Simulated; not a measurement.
# How long does CCSD(T) take for C7H10?

C7H10 (SMILES C=C1CCCC1=C) has 17 atoms, and is taken here as neutral and with spin multiplicity 1. A run at the CCSD(T)/def2-TZVPP level (357 basis functions) needed 12 s, on one NVIDIA H100 GPU and 2 threads of an AMD EPYC 7R13 (Zen 3). Every run below took under a minute.

Neighbour distances: C–C 1.33 to 1.53 Å, C–H 1.08 to 1.10 Å. Single points, computed with an electronic-structure code. Each run used one NVIDIA H100 GPU and 2 threads of an AMD EPYC 7R13 (Zen 3).

| Method | Basis | Energy (hartree) | Correlation energy (hartree) | HOMO–LUMO gap (eV) | Dipole (D) | Wall time | Notes |
| --- | --- | --- | --- | --- | --- | --- | --- |
| LDA | def2-TZVPP (357 functions) | −270.26606 | – | 3.52 | – | 1.8 s |  |
| BLYP-D4 | def2-TZVPP (357 functions) | −272.71445 | – | 3.55 | – | 2.2 s |  |
| B97M-V | def2-TZVPP (357 functions) | −272.84064 | – | 3.92 | – | 2.9 s |  |
| r²SCAN-D4 | def2-TZVPP (357 functions) | −272.66006 | – | 3.87 | 0.79 | 2.8 s | also forces |
| BHLYP-D4 | def2-TZVPP (357 functions) | −272.66837 | – | 7.35 | – | 2.0 s |  |
| HSE06-D4 | def2-TZVPP (357 functions) | −272.48495 | – | 4.70 | – | 2.7 s |  |
| PBE0-D4 | def2-TZVPP (357 functions) | −272.50252 | – | 5.48 | – | 1.8 s |  |
| PBE-QIDH | def2-TZVPP (357 functions) | −272.44821 | – | – | – | 2.6 s | 7 frozen orbitals |
| MP2 | def2-QZVPP (699 functions) | −272.19260 | −1.22109 | – | – | 7.5 s | 7 frozen orbitals |
| RPA@PBE | def2-TZVPP (357 functions) | −272.78547 | −1.88993 | – | – | 3.6 s | 7 frozen orbitals |
| CCSD(T) | def2-TZVPP (357 functions) | −272.21887 | −1.25916 | – | – | 12 s | 7 frozen orbitals |

No ratio to LDA/def2-TZVPP is drawn for the higher levels, because of different settings or a GPU on a shared host.

The CCSD(T)/def2-TZVPP run was launched with `dft run in.yaml --threads 2 --pin off --events-out ev --progress --plain --max-ram 22528MiB --backend cuda --devices 0, --max-vram 18GiB`.

Each time is the wall time of a single run on a host shared with other jobs, which makes it rough. Other jobs may have used the GPU too. The times of the program are those of a development build of December 2026. Unless noted, its times include a search for a lower state from other starts. Results belong to these settings; their convergence is not shown here.
